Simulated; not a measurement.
# What PBE and r²SCAN cost for CdCN2

The system is a crystal of composition CdCN2. A relaxation of cell and atoms at the r²SCAN level (4 atoms, 9×9×9 k mesh) finished in 61 s, on 1 thread of an Arm Neoverse V1. Every run below took under five minutes.

Starting cell: 4 atoms, space group R-3m, edges of 5.293 Å, angles of 39.7°, 13.65 Å³ per atom. Relaxations of cell and atoms, computed with an electronic-structure code. Settings: a 9×9×9 k mesh; no spin polarisation. Each one ran with 1 thread of an Arm Neoverse V1.
- PBE (plane waves to 420 eV with PAW): 16 s; relaxed volume 13.68 Å³/atom, gap 2.34 eV
- r²SCAN (plane waves to 500 eV with PAW): 61 s; relaxed volume 13.22 Å³/atom, gap 2.79 eV

No cost ratio is given, since the runs differ in settings.

The r²SCAN run was launched with `dft run input.yaml --threads 1 --pin off --max-ram 2560MiB --backend cpu --events-out ev --progress --plain --runs-dir out`.

Times are wall-clock times, each measured once on a host shared with other jobs, which makes it rough. The times of the program are those of a development build of December 2026. Gaps are read on the k mesh, which can miss the band edges. Results belong to these settings; their convergence is not shown here.
